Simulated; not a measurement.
# Ca7F14: results and run times by method

The system is a slab of composition Ca7F14. A run at the HSE06 level (21 atoms, 6×4×1 k mesh) took 2.8 min, on 8 threads of an Intel Xeon Platinum 8375C (Ice Lake). Every run below took under ten minutes.

Cell: 21 atoms, edges of 3.897, 5.511 and 25.691 Å, angles of 90°. Single points with fields on a grid, computed with an electronic-structure code. Settings: plane waves to 420 eV with PAW (an earlier set); no spin polarisation. Each one ran with 8 threads of an Intel Xeon Platinum 8375C (Ice Lake).

| Method | k mesh | Gap (eV) | Wall time | Notes |
| --- | --- | --- | --- | --- |
| PBE | 12×8×1 | 5.69 | 36 s | also forces |
| HSE06 | 6×4×1 | 7.46 | 2.8 min |  |

No cost ratio is given, since the runs differ in settings.

Another structure of this composition, at the start: 21 atoms, edges of 3.832, 5.419 and 25.495 Å, angles of 90°. Relaxation of the atoms, computed with an electronic-structure code. Settings: plane waves to 500 eV with PAW (an earlier set); a 5×4×1 k mesh; no spin polarisation. r²SCAN+rVV10 took 5.9 min on 4 threads of an Intel Xeon Platinum 8259CL (Cascade Lake). Result: gap 6.49 eV.

The HSE06 run was launched with `dft run input.yaml --threads 8 --pin off --max-ram 22528MiB --backend cpu --events-out ev --progress --plain --runs-dir out`.

Times are wall-clock times, each measured once on a shared host, where other jobs can slow it. The times of the program are those of a development build of December 2026. Gaps lie between the cell's highest filled and lowest empty level on the k mesh. Results belong to these settings; their convergence is not shown here.
